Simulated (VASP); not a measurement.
# K4Mg3ZnF12 at 2 levels of theory: results, times and hardware

The system is a periodic cell of composition K4Mg3ZnF12. A run at the HSE06 level (40 atoms, 1×1×1 shifted k mesh) took 15 min in VASP, with 1 MPI rank on an Intel Xeon.

Cell: 40 atoms, edges of 8.016 Å, angles of 90°, 12.88 Å³ per atom. Single points with forces and stress, computed with VASP 6.6.1. Settings: plane waves to 520 eV with PAW (F, K_sv, Mg, Zn); a 1×1×1 shifted k mesh; no spin polarisation; symmetry off.

| Method | Gap (eV) | Pressure (GPa) | Largest force (eV/Å) | Wall time | Hardware | Notes |
| --- | --- | --- | --- | --- | --- | --- |
| PBEsol | 6.65 | −0.3 | 0.083 | 22 min | 1 MPI rank, AMD EPYC 7R43 (Zen 3) |  |
| HSE06 | 9.31 | 0.7 | 0.158 | 15 min | 1 MPI rank, Intel Xeon | PRECFOCK = Fast |

No cost ratio is given, since the runs differ in hardware and settings. The gap is 2.66 eV wider with HSE06 than with PBEsol. The time of HSE06 includes a first step with PBE, which took 2.6 min.

Each step of the HSE06 run was launched with `mpirun -np 1 vasp_std > vasp.out`.

Each time is the wall time of a single run on a shared host, where other jobs can slow it. Gaps are read on the k mesh, which can miss the band edges. The 1×1×1 mesh is coarse, and a denser one would cost more. Results belong to these settings; their convergence is not shown here.
